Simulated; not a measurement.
C5H11Al at 2 levels of theory: results, times and hardware

C5H11Al has 17 atoms, and is taken here as neutral and with spin multiplicity 1. A run at the CCSD(T)/def2-SVP level (143 basis functions) needed 77 s, on 2 threads of an AMD EPYC (Zen 3). Every run below took under five minutes.

Neighbour distances: Al–C 1.97 to 2.23 Å, C–C 1.38 to 1.50 Å, Al–H 1.60 Å, C–H 1.10 to 1.11 Å. Single points, computed with an electronic-structure code. Hardware for each run: 2 threads of an AMD EPYC (Zen 3).

Method   Basis                       Energy (hartree)  Correlation energy (hartree)  Wall time  Notes
MP2      def2-TZVPP (351 functions)  −438.66240        −0.94753                      32 s       10 frozen orbitals
CCSD(T)  def2-SVP (143 functions)    −438.29689        −0.87895                      77 s       10 frozen orbitals

No cost ratio is given, since the runs differ in settings.

The CCSD(T)/def2-SVP run was launched with:
    dft run input.yaml --threads 2 --pin off --max-ram 5220MiB --events-out events.jsonl --progress --plain --runs-dir runs

Each time is the wall time of a single run on a shared host, where other jobs can slow it. The program was a development build of December 2026, and later builds may differ in speed. Unless noted, its times include a search for a lower state from other starts. The results hold for the settings shown, and need not be converged.
